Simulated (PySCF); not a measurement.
# C5H7Cl: results and run times by method

C5H7Cl has 13 atoms, and is taken here as neutral and with spin multiplicity 1. An NMR calculation at the PBE0/pcSseg-2 level (321 basis functions) needed 50 s in PySCF, on 1 thread of an Arm Neoverse V1.

Neighbour distances: C–Cl 1.76 Å, C–C 1.53 to 1.83 Å, C–H 1.09 Å. NMR calculations, run with PySCF 2.14.0 (with in-house routines). Settings: pcSseg-2 (321 functions); density fitting. Each run used 1 thread of an Arm Neoverse V1.

| Method | Mean C shielding (ppm) | Mean H shielding (ppm) | HOMO–LUMO gap (eV) | Wall time | Notes |
| --- | --- | --- | --- | --- | --- |
| KT3 | 130.0 | 29.42 | 6.71 | 70 s |  |
| B97-2 | 133.2 | 29.56 | 8.59 | 49 s |  |
| PBE0 | 133.3 | 29.46 | 8.84 | 50 s | also field gradients |
| ωB97X-D | 133.8 | 29.61 | 12.35 | 64 s |  |

At the same numerical settings on the same kind of machine, ωB97X-D took about as long as KT3. No ratio to KT3 is drawn for PBE0, since the runs differ in settings.

Times are wall-clock times, each measured once on a shared host, where other jobs can slow it. Results belong to these settings; their convergence is not shown here.
